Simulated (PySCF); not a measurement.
C5H6ClO2 at 2 levels of theory: results, times and hardware

C5H6ClO2 (SMILES C=CC(CCl)C(=O)[O-]) has 14 atoms, and is taken here with a charge of −1 and with spin multiplicity 1. An NMR calculation at the PBE0/pcSseg-1 level (173 basis functions) took 22 s in PySCF, on 1 thread of an Arm Neoverse V1. Every run below took under a minute.

Neighbour distances: C–Cl 1.82 Å, C–O 1.22 Å, C–C 1.33 to 1.68 Å, C–H 1.08 to 1.09 Å. NMR calculations with field gradients, computed with PySCF 2.14.0 (with in-house routines). Settings: density fitting. Each run used 1 thread of an Arm Neoverse V1.

Method  Basis                      Mean C shielding (ppm)  Mean H shielding (ppm)  HOMO–LUMO gap (eV)  Wall time  Notes
LDA     def2-SVPD (221 functions)  84.5                    26.66                   3.53                39 s       also a triplet excitation
PBE0    pcSseg-1 (173 functions)   75.2                    27.30                   5.74                22 s

No cost ratio is given, since the runs differ in settings.

Each time is the wall time of a single run on a host shared with other jobs, which makes it rough. The results hold for the settings shown, and need not be converged.
